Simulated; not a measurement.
Timings for C3H7BO2Si: r²SCAN, CCSD(T) and more

C3H7BO2Si (SMILES C#CBO[SiH2]OC) has 14 atoms, and is taken here as neutral and with spin multiplicity 1. A run at the CCSD(T)/def2-SVP level (137 basis functions) finished in 17 s, on 4 threads of an Arm Neoverse V2. Every run below took under a minute.

Neighbour distances include: Si–O 1.65 to 1.68 Å, C–O 1.40 Å, B–O 1.35 Å, C–C 1.22 Å. Single points, computed with an electronic-structure code. Each run used 4 threads of an Arm Neoverse V2.

Method   Basis                       Energy (hartree)  Correlation energy (hartree)  Wall time  Notes
MP2      def2-TZVPP (326 functions)  −582.38828        −1.15436                      5.7 s      11 frozen orbitals
CCSD(T)  def2-SVP (137 functions)    −581.79298        −1.01549                      17 s       11 frozen orbitals

No ratio is drawn from the two times, since the runs differ in settings.

Another geometry was used too. Neighbour distances include: Si–O 1.61 to 1.62 Å, C–O 1.40 Å, B–O 1.32 Å, C–C 1.20 Å. Single point, run with an electronic-structure code. Settings: def2-SVP (137 functions); no search from other starts. r²SCAN-D4 took 1.4 s on 4 threads of an Arm Neoverse V2. Result: energy −582.85308 hartree.

The CCSD(T)/def2-SVP run was launched with:
    dft run input.yaml --threads 4 --pin off --max-ram 7830MiB --events-out events.jsonl --progress --plain --runs-dir runs

Each time is the wall time of a single run on a shared host, where other jobs can slow it. The program was a development build of December 2026, and later builds may differ in speed. Unless noted, its times include a search for a lower state from other starts. Results belong to these settings; their convergence is not shown here.
